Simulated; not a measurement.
# Timings for YCuTe2: PBE, HSE06 and more

The system is a crystal of composition YCuTe2. A run at the HSE06 level (4 atoms, 6×6×4 k mesh) finished in 4.7 min, on 2 threads of an Arm Neoverse V2.

Cell: 4 atoms, space group P3m1, edges of 4.348, 4.348 and 6.895 Å, angles of 90°, 90° and 120°, 28.22 Å³ per atom. Single points with forces and stress, computed with an electronic-structure code. Settings: a 6×6×4 k mesh; no spin polarisation.
- PBE (plane waves to 420 eV with PAW): 6.0 s on 4 threads of an Intel Xeon at 2.5 GHz (Skylake/Cascade Lake); gap 0.56 eV, pressure 0.6 GPa, largest force 0.049 eV/Å
- r²SCAN (plane waves to 500 eV with PAW): 14 s on 2 threads of an Arm Neoverse V1; gap 0.83 eV, pressure 0.0 GPa, largest force 0.003 eV/Å
- HSE06 (plane waves to 420 eV with PAW; also bands on a path): 4.7 min on 2 threads of an Arm Neoverse V2; gap 1.19 eV, pressure 0.3 GPa, largest force 0.183 eV/Å
- PBE0 (plane waves to 420 eV with PAW; also bands on a path and fields on a grid): 4.3 min on 2 threads of an Arm Neoverse V2; gap 1.80 eV, pressure 0.3 GPa, largest force 0.183 eV/Å

No ratio to PBE is drawn for r²SCAN, HSE06 or PBE0, since the runs differ in hardware and settings. From PBE to HSE06 the gap goes from 0.56 to 1.19 eV.

Starting cell: 4 atoms, space group P3m1, edges of 4.367, 4.367 and 6.911 Å, angles of 90°, 90° and 120°, 28.53 Å³ per atom. Relaxations of cell and atoms, run with an electronic-structure code. Settings: a 6×6×4 k mesh; no spin polarisation. Hardware for each run: 2 threads of an Arm Neoverse V2.
- PBEsol (plane waves to 420 eV with PAW): 29 s; relaxed volume 27.01 Å³/atom, gap 0.39 eV
- r²SCAN (plane waves to 500 eV with PAW): 60 s; relaxed volume 28.22 Å³/atom, gap 0.83 eV

No ratio is drawn from the two times, since the runs differ in settings.

The HSE06 run was launched with `dft run input.yaml --threads 2 --pin off --max-ram 2211MiB --backend cpu --events-out ev --progress --plain --runs-dir out`.

Each time is the wall time of a single run on a host shared with other jobs, which makes it rough. The times of the program are those of a development build of December 2026. Gaps are read on the k mesh, which can miss the band edges. Results belong to these settings; their convergence is not shown here.
